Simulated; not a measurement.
# The cost of calculations on C2H4Zn

C2H4Zn has 7 atoms, and is taken here as neutral and with spin multiplicity 1. A geometry optimisation at the B3LYP-D4/def2-SVP level (79 basis functions) finished in 60 s, on 1 thread of an Arm Neoverse V2. Every run below took under five minutes.

Neighbour distances at the start: Zn–C 1.97 Å, C–C 1.46 Å, C–H 1.05 to 1.13 Å. Geometry optimisations, computed with an electronic-structure code. Settings: def2-SVP (79 functions).
- PBE-D4: 15 s on 2 threads of an Arm Neoverse V1; energy −1857.27109 hartree, dipole 0.48 D
- B3LYP-D4: 60 s on 1 thread of an Arm Neoverse V2; energy −1857.72266 hartree, dipole 0.41 D

No cost ratio is given, since the runs differ in hardware and settings.

Another geometry was used too. Neighbour distances: Zn–C 2.44 Å, C–C 1.34 Å, C–H 1.08 Å. Single point, computed with an electronic-structure code. Settings: def2-SVP (79 functions); no search from other starts. r²SCAN-D4 took 4.2 s on 2 threads of an AMD EPYC (Zen 3). Result: energy −1857.57198 hartree.

The B3LYP-D4 run was launched with `dft run input.yaml --threads 1 --pin off --max-ram 2048MiB --backend cpu --events-out ev --progress --plain --runs-dir out`.

Times are wall-clock times, each measured once on a shared host, where other jobs can slow it. The program was a development build of December 2026, and later builds may differ in speed. Unless noted, its times include a search for a lower state from other starts. Results belong to these settings; their convergence is not shown here.
